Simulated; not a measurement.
# The cost of calculations on C2H2N2Si

C2H2N2Si has 7 atoms, and is taken here as neutral and with spin multiplicity 3, which need not be its ground state. A run at the PBE0-D4/def2-TZVP level (173 basis functions) finished in 10 s, on 4 threads of an Arm Neoverse V1. Every run below took under a minute.

Neighbour distances: Si–C 1.85 Å, C–N 1.16 Å, Si–H 1.48 Å. Single points, computed with an electronic-structure code. Settings: def2-TZVP (173 functions); unrestricted; no search from other starts. Each one ran with 4 threads of an Arm Neoverse V1.

| Method | Energy (hartree) | Wall time | Notes |
| --- | --- | --- | --- |
| PBE-D4 | −475.88357 | 16 s | started from an earlier run |
| r²SCAN-D4 | −476.12499 | 12 s | started from an earlier run |
| PBE0-D4 | −475.91024 | 10 s |  |

No ratio to PBE-D4 is drawn for r²SCAN-D4 or PBE0-D4, because of different settings or a start from an earlier run.

The PBE0-D4 run was launched with `dft run in.yaml --threads 4 --pin off --events-out ev --progress --plain --max-ram 3916MiB`.

Times are wall-clock times, each measured once on a host shared with other jobs, which makes it rough. The program was a development build of December 2026, and later builds may differ in speed. Results belong to these settings; their convergence is not shown here.
